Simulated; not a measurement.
# How long does CCSD(T) take for CH7GaSSi?

CH7GaSSi (SMILES [SiH3]C[S][GaH2]) has 11 atoms, and is taken here as neutral and with spin multiplicity 1. A run at the CCSD(T)/def2-TZVPP level (261 basis functions) finished in 38 s, on one NVIDIA H100 GPU and 2 threads of an AMD EPYC 7R13 (Zen 3).

Neighbour distances include: Ga–S 2.19 Å, C–S 1.83 Å, Si–C 1.88 Å, Ga–H 1.56 Å. Single points, run with an electronic-structure code.

| Method | Basis | Energy (hartree) | Correlation energy (hartree) | HOMO–LUMO gap (eV) | Dipole (D) | Wall time | Hardware | Notes |
| --- | --- | --- | --- | --- | --- | --- | --- | --- |
| LDA | def2-TZVPP (261 functions) | −2648.92498 | – | 3.57 | – | 2.2 s | 2 threads, AMD EPYC 7R13 (Zen 3) |  |
| revPBE-D4 | def2-TZVPP (261 functions) | −2654.64423 | – | 3.76 | – | 3.3 s | 2 threads, AMD EPYC 7R13 (Zen 3) |  |
| B97M-V | def2-TZVPP (261 functions) | −2654.36629 | – | 4.09 | – | 14 s | 2 threads, AMD EPYC 7R13 (Zen 3) |  |
| r²SCAN-D4 | def2-TZVPP (261 functions) | −2654.81599 | – | 4.15 | 1.23 | 8.0 s | 2 threads, AMD EPYC 7R13 (Zen 3) | also forces |
| HSE06-D4 | def2-TZVPP (261 functions) | −2654.32694 | – | 4.79 | – | 6.5 s | 2 threads, AMD EPYC 7R13 (Zen 3) |  |
| LC-ωPBE | def2-TZVPP (261 functions) | −2654.42668 | – | 10.15 | – | 4.7 s | 2 threads, AMD EPYC 7R13 (Zen 3) |  |
| PBE0-D4 | def2-TZVPP (261 functions) | −2654.34514 | – | 5.55 | – | 6.0 s | 2 threads, AMD EPYC 7R13 (Zen 3) |  |
| B2PLYP | def2-TZVPP (261 functions) | −2654.24669 | – | – | – | 10 s | 2 threads, AMD EPYC 7R13 (Zen 3) | 20 frozen orbitals |
| MP2 | def2-QZVPP (496 functions) | −2652.76946 | −0.99748 | – | – | 18 s | 1 × NVIDIA H100 + 2 threads, AMD EPYC 7R13 (Zen 3) | 20 frozen orbitals |
| RPA@PBE | def2-TZVPP (261 functions) | −2652.87137 | −1.23562 | – | – | 8.0 s | 2 threads, AMD EPYC 7R13 (Zen 3) | 20 frozen orbitals |
| CCSD(T) | def2-TZVPP (261 functions) | −2652.50520 | −0.79588 | – | – | 38 s | 1 × NVIDIA H100 + 2 threads, AMD EPYC 7R13 (Zen 3) | 20 frozen orbitals |

With matching settings and hardware, PBE0-D4/def2-TZVPP took about 2.8 times as long as LDA/def2-TZVPP, B2PLYP/def2-TZVPP about 4.6 times and RPA@PBE/def2-TZVPP about 3.7 times. No ratio to LDA/def2-TZVPP is drawn for r²SCAN-D4/def2-TZVPP, MP2/def2-QZVPP or CCSD(T)/def2-TZVPP, since the runs differ in hardware or settings.

The CCSD(T)/def2-TZVPP run was launched with `dft run in.yaml --threads 2 --pin off --events-out ev --progress --plain --max-ram 32768MiB --backend cuda --devices 0, --max-vram 18GiB`.

Each time is the wall time of a single run on a shared host, where other jobs can slow it. Other jobs may have used the GPU too. The program was a development build of December 2026, and later builds may differ in speed. Unless noted, its times include a search for a lower state from other starts. The results hold for the settings shown, and need not be converged.
